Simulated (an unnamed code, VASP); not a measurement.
# What PBE and HSE06 cost for InGaAs2

The system is a crystal of composition InGaAs2. A run at the HSE06 level (8 atoms, 4×4×4 k mesh) finished in 1.8 min in the unnamed code, on one NVIDIA H100 GPU and 2 threads of an AMD EPYC 7R13 (Zen 3).

Cell: 8 atoms, space group I-42d, edges of 7.186 Å, angles of 131.5°, 131.5° and 71°, 25.46 Å³ per atom. Single points with forces, stress and bands on a path, run with the unnamed code. Settings: no spin polarisation.
- PBE (plane waves to 420 eV with PAW; 6×6×6 mesh): 34 s on 2 threads of an AMD EPYC 7R13 (Zen 3); no gap, pressure 2.4 GPa, largest force 0.017 eV/Å
- r²SCAN (plane waves to 500 eV with PAW; 6×6×6 mesh): 33 s on 2 threads of an AMD EPYC 7R13 (Zen 3); gap 0.45 eV, pressure 0.0 GPa, largest force 0.000 eV/Å
- HSE06 (plane waves to 420 eV with PAW; 4×4×4 mesh): 1.8 min on one NVIDIA H100 GPU and 2 threads of an AMD EPYC 7R13 (Zen 3); gap 0.78 eV, pressure 0.2 GPa, largest force 0.067 eV/Å

No ratio to PBE is drawn for r²SCAN or HSE06, since the runs differ in hardware or settings.

Starting cell: 8 atoms, space group I-42d, edges of 7.170 Å, angles of 131.6°, 131.6° and 70.9°, 25.26 Å³ per atom. Relaxation of cell and atoms, run with VASP 6.6.1. Settings: plane waves to 550 eV with PAW (As, Ga_d, In_d); a 6×6×6 k mesh; no spin polarisation. r²SCAN+rVV10 result: relaxed volume 25.20 Å³/atom, gap 0.49 eV.

r²SCAN+rVV10 includes a first relaxation with PBE.

Each step of the r²SCAN+rVV10 run was launched with `mpirun -np 1 vasp_std > vasp.out`.

Each time is the wall time of a single run on a host shared with other jobs, which makes it rough. Other jobs may have used the GPU too. The times of the unnamed code are those of a development build of December 2026. Gaps are read on the k mesh, which can miss the band edges. The results hold for the settings shown, and need not be converged.
